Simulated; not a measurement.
The cost of calculations on C10H16HfP2

C10H16HfP2 has 29 atoms, and is taken here as neutral and with spin multiplicity 1. A run at the RPA@PBE/def2-SVP level (288 basis functions) finished in 39 s, on 4 threads of an Arm Neoverse V1, building on an earlier run.

Neighbour distances include: Hf–P 2.59 Å, Hf–C 2.39 to 2.57 Å, C–C 1.42 to 1.45 Å, P–H 1.43 to 1.46 Å. Single points, computed with an electronic-structure code. Settings: no search from other starts; core potential; started from an earlier run. Hardware for each run: 4 threads of an Arm Neoverse V1.

Method     Basis                      Energy (hartree)  Correlation energy (hartree)  HOMO–LUMO gap (eV)  Wall time  Notes
PBE-D4     def2-SVP (288 functions)   −1120.16683       –                             2.04                11 s
r²SCAN-D4  def2-TZVP (520 functions)  −1121.36146       –                             2.22                36 s
PBE0-D4    def2-SVP (288 functions)   −1120.24517       –                             3.54                20 s
MP2        def2-SVP (288 functions)   −1118.32995       −1.93411                      –                   19 s       20 frozen orbitals
RPA@PBE    def2-SVP (288 functions)   −1119.30686       −3.02131                      –                   39 s       20 frozen orbitals

No ratio to PBE-D4/def2-SVP is drawn for the higher levels, because of different settings or a start from an earlier run.

The RPA@PBE/def2-SVP run was launched with:
    dft run in.yaml --threads 4 --pin off --events-out ev --progress --plain --max-ram 6963MiB

Times are wall-clock times, each measured once on a shared host, where other jobs can slow it. The program was a development build of December 2026, and later builds may differ in speed. Results belong to these settings; their convergence is not shown here.
